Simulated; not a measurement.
# The cost of calculations on C3H2Si

C3H2Si (SMILES [Si]=C1C=C1) has 6 atoms, and is taken here as neutral and with spin multiplicity 1. A run at the r²SCAN-D4/def2-SVP level (70 basis functions) finished in 1.4 s, on 2 threads of an Intel Xeon at 2.5 GHz (Skylake/Cascade Lake). Every run below took under ten seconds.

Neighbour distances: Si–C 1.75 Å, C–C 1.31 to 1.49 Å, C–H 1.06 Å. Single points, computed with an electronic-structure code. Hardware for each run: 2 threads of an Intel Xeon at 2.5 GHz (Skylake/Cascade Lake).
- r²SCAN-D4 (def2-SVP, 70 functions; no search from other starts): 1.4 s; energy −404.55378 hartree
- HF (STO-3G, 26 functions): 0.26 s; energy −398.71762 hartree

No cost ratio is given, since the runs differ in settings.

The r²SCAN-D4/def2-SVP run was launched with `dft run input.yaml --threads 2 --pin off --max-ram 4350MiB --events-out events.jsonl --progress --plain --runs-dir runs`.

Times are wall-clock times, each measured once on a shared host, where other jobs can slow it. The times of the program are those of a development build of December 2026. Unless noted, its times include a search for a lower state from other starts. The results hold for the settings shown, and need not be converged.
